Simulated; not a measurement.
Timings for C20H16MnN4: PBE, B2PLYP and more

C20H16MnN4 has 41 atoms, and is taken here with a charge of +1 and with spin multiplicity 5, which need not be its ground state. A run at the B2PLYP/def2-TZVP level (885 basis functions) needed 64 s, on one NVIDIA H100 GPU and 2 threads of an AMD EPYC 7R13 (Zen 3), building on an earlier run. Every run below took under five minutes.

Neighbour distances: Mn–N 2.10 Å, C–N 1.35 to 1.36 Å, C–C 1.39 to 1.48 Å, C–H 1.09 to 1.10 Å. Single points, run with an electronic-structure code. Settings: def2-TZVP (885 functions); unrestricted; no search from other starts; density fitting. Hardware for each run: one NVIDIA H100 GPU and 2 threads of an AMD EPYC 7R13 (Zen 3).

Method     Energy (hartree)  Wall time  Notes
PBE-D4     −2140.64074       18 s       started from an earlier run
r²SCAN-D4  −2141.50127       19 s       started from an earlier run
BHLYP-D4   −2141.47477       18 s       started from an earlier run
PBE0-D4    −2140.71129       27 s
B2PLYP     −2140.99107       64 s       29 frozen orbitals; started from an earlier run

No ratio to PBE-D4 is drawn for the higher levels, because of different settings or a start from an earlier run. ⟨S²⟩ of the unrestricted determinant reaches 6.95, against 6.00 for a pure spin state.

The B2PLYP run was launched with:
    dft run in.yaml --threads 2 --pin off --events-out ev --progress --plain --max-ram 22528MiB --backend cuda --devices 0, --max-vram 18GiB

Times are wall-clock times, each measured once on a shared host, where other jobs can slow it. Other jobs may have used the GPU too. The times of the program are those of a development build of December 2026. The results hold for the settings shown, and need not be converged.
